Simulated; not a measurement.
# YZr7O15 at 3 levels of theory: results, times and hardware

The system is a supercell of composition YZr7O15 with a charge of +1 per cell. A run at the HSE06 level (23 atoms, 1×1×1 shifted k mesh) took 13 s, on 8 threads of an AMD EPYC 7R43 (Zen 3), building on an earlier run. Every run below took under a minute.

Cell: 23 atoms, edges of 7.358 Å, angles of 121°, 121° and 88.2°, 12.05 Å³ per atom. Single points with forces, run with an electronic-structure code. Settings: a 1×1×1 shifted k mesh; no spin polarisation. Hardware for each run: 8 threads of an AMD EPYC 7R43 (Zen 3).
- PBE (plane waves to 550 eV with PAW (an earlier set)): 2.8 s; gap 3.67 eV, largest force 0.022 eV/Å
- r²SCAN (plane waves to 500 eV with PAW (an earlier set)): 3.3 s; gap 4.08 eV, largest force 0.078 eV/Å
- HSE06 (plane waves to 420 eV with PAW (an earlier set); started from an earlier run; also populations and analysis of states): 13 s; gap 5.17 eV, largest force 0.245 eV/Å

No ratio to PBE is drawn for r²SCAN or HSE06, since the runs differ in settings.

The HSE06 run was launched with `dft run input.yaml --threads 8 --pin off --max-ram 18841MiB --backend cpu --events-out ev --progress --plain --runs-dir out`.

Times are wall-clock times, each measured once on a host shared with other jobs, which makes it rough. The program was a development build of December 2026, and later builds may differ in speed. Gaps lie between the cell's highest filled and lowest empty level on the k mesh. The 1×1×1 mesh is coarse, and a denser one would cost more. The results hold for the settings shown, and need not be converged.
